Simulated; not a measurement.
# The cost of calculations on CHCl2FSi

CHCl2FSi (SMILES F[Si]C(Cl)Cl) has 6 atoms, and is taken here as neutral and with spin multiplicity 1. A run at the r²SCAN-D4/def2-SVP level (87 basis functions) needed 1.2 s, on 1 thread of an Intel Xeon 6975P-C (Granite Rapids).

Neighbour distances: C–Cl 1.79 Å, Si–F 1.64 Å, Si–C 1.95 Å, C–H 1.10 Å. Single points, computed with an electronic-structure code. Each run used 1 thread of an Intel Xeon 6975P-C (Granite Rapids).
- r²SCAN-D4 (def2-SVP, 87 functions; no search from other starts): 1.2 s; energy −1347.80722 hartree, HOMO–LUMO gap 2.96 eV
- HF (STO-3G, 38 functions): 0.18 s; energy −1330.77271 hartree

No ratio is drawn from the two times, since the runs differ in settings.

The r²SCAN-D4/def2-SVP run was launched with `dft run input.yaml --threads 1 --pin off --max-ram 2610MiB --events-out events.jsonl --progress --plain --runs-dir runs`.

Each time is the wall time of a single run on a shared host, where other jobs can slow it. The program was a development build of December 2026, and later builds may differ in speed. Unless noted, its times include a search for a lower state from other starts. The results hold for the settings shown, and need not be converged.
